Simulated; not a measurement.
# Timings for In7As7: PBE, PBE0 and more

In7As7 has 14 atoms, and is taken here with a charge of −1 and with spin multiplicity 2. A run at the PBE0-D4/def2-TZVP level (686 basis functions) finished in 17 s, on one NVIDIA H100 GPU and 2 threads of an AMD EPYC 7R13 (Zen 3). Every run below took under a minute.

Neighbour distances: In–In 3.17 to 3.47 Å, In–As 2.57 to 3.03 Å, As–As 2.47 to 2.51 Å. Single points, run with an electronic-structure code. Settings: def2-TZVP (686 functions); unrestricted; no search from other starts; density fitting; core potential. Each one ran with one NVIDIA H100 GPU and 2 threads of an AMD EPYC 7R13 (Zen 3).

| Method | Energy (hartree) | Wall time | Notes |
| --- | --- | --- | --- |
| PBE-D4 | −16980.51233 | 17 s | started from an earlier run |
| HF | −16964.37073 | 29 s | started from an earlier run |
| PBE0-D4 | −16980.91005 | 17 s |  |

No ratio to PBE-D4 is drawn for PBE0-D4, since the runs differ in settings.

The PBE0-D4 run was launched with `dft run in.yaml --threads 2 --pin off --events-out ev --progress --plain --max-ram 32768MiB --backend cuda --devices 0, --max-vram 18GiB`.

Times are wall-clock times, each measured once on a shared host, where other jobs can slow it. Other jobs may have used the GPU too. The program was a development build of December 2026, and later builds may differ in speed. Results belong to these settings; their convergence is not shown here.
